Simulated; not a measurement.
# The cost of calculations on CH4NNaO

CH4NNaO has 8 atoms, and is taken here as neutral and with spin multiplicity 3, which need not be its ground state. A run at the PBE0/def2-TZVPD level (185 basis functions) took 33 s, on 1 thread of an Arm Neoverse V1.

Neighbour distances include: Na–O 2.08 Å, Na–N 2.31 Å, Na–C 2.62 Å, C–O 1.33 Å. Single point, computed with an electronic-structure code. Settings: def2-TZVPD (185 functions); unrestricted. PBE0 took 33 s on 1 thread of an Arm Neoverse V1. Result: energy −332.44865 hartree.

Another geometry was used too. Neighbour distances include: Na–O 1.87 Å, Na–N 2.42 Å, Na–C 2.52 Å, C–O 1.32 Å. Single point, computed with an electronic-structure code. Settings: def2-SVP (77 functions); unrestricted; no search from other starts. r²SCAN-D4 took 5.7 s on 1 thread of an Arm Neoverse V1. Result: energy −332.34705 hartree.

The PBE0/def2-TZVPD run was launched with `dft run input.yaml --threads 1 --pin off --max-ram 2610MiB --events-out events.jsonl --progress --plain --runs-dir runs`.

Times are wall-clock times, each measured once on a shared host, where other jobs can slow it. The times of the program are those of a development build of December 2026. Unless noted, its times include a search for a lower state from other starts. The results hold for the settings shown, and need not be converged.
